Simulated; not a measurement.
How long does r²SCAN take for SiSbNH4?

SiSbNH4 (SMILES [SiH3][NH+]=[Sb-]) has 7 atoms, and is taken here as neutral and with spin multiplicity 1. A run at the r²SCAN-D4/def2-SVP level (78 basis functions) took 5.7 s, on 1 thread of an AMD EPYC (Zen 3). Every run below took under ten seconds.

Neighbour distances: Sb–N 2.01 Å, Si–N 1.73 Å, Si–H 1.46 Å, N–H 1.01 Å. Single points, computed with an electronic-structure code. Each one ran with 1 thread of an AMD EPYC (Zen 3).

Method     Basis                    Energy (hartree)  Wall time  Notes
r²SCAN-D4  def2-SVP (78 functions)  −586.75713        5.7 s      no search from other starts; core potential
HF         STO-3G (45 functions)    −6592.99584       3.0 s

No ratio is drawn from the two times, since the runs differ in settings. A busy host probably lengthened the run of HF/STO-3G.

The r²SCAN-D4/def2-SVP run was launched with:
    dft run input.yaml --threads 1 --pin off --max-ram 2610MiB --events-out events.jsonl --progress --plain --runs-dir runs

Each time is the wall time of a single run on a shared host, where other jobs can slow it. The times of the program are those of a development build of December 2026. Unless noted, its times include a search for a lower state from other starts. Results belong to these settings; their convergence is not shown here.
